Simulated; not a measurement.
# Timings for Si2TeClF: HF and r²SCAN

Si2TeClF (SMILES F[Si][Si](Cl)=[Te]) has 5 atoms, and is taken here as neutral and with spin multiplicity 3, which need not be its ground state. A run at the r²SCAN-D4/def2-SVP level (94 basis functions) needed 8.7 s, on 1 thread of an AMD EPYC 7R43 (Zen 3). Every run below took under a minute.

Neighbour distances: Si–Te 2.41 Å, Si–Cl 2.06 Å, Si–Si 2.23 Å, Si–F 1.66 Å. Single points, run with an electronic-structure code. Settings: unrestricted. Each run used 1 thread of an AMD EPYC 7R43 (Zen 3).

| Method | Basis | Energy (hartree) | Wall time | Notes |
| --- | --- | --- | --- | --- |
| r²SCAN-D4 | def2-SVP (94 functions) | −1406.67089 | 8.7 s | no search from other starts; core potential |
| HF | STO-3G (59 functions) | −7670.97976 | 16 s |  |

No ratio is drawn from the two times, since the runs differ in settings.

The r²SCAN-D4/def2-SVP run was launched with `dft run input.yaml --threads 1 --pin off --max-ram 2610MiB --events-out events.jsonl --progress --plain --runs-dir runs`.

Each time is the wall time of a single run on a shared host, where other jobs can slow it. The program was a development build of December 2026, and later builds may differ in speed. Unless noted, its times include a search for a lower state from other starts. Results belong to these settings; their convergence is not shown here.
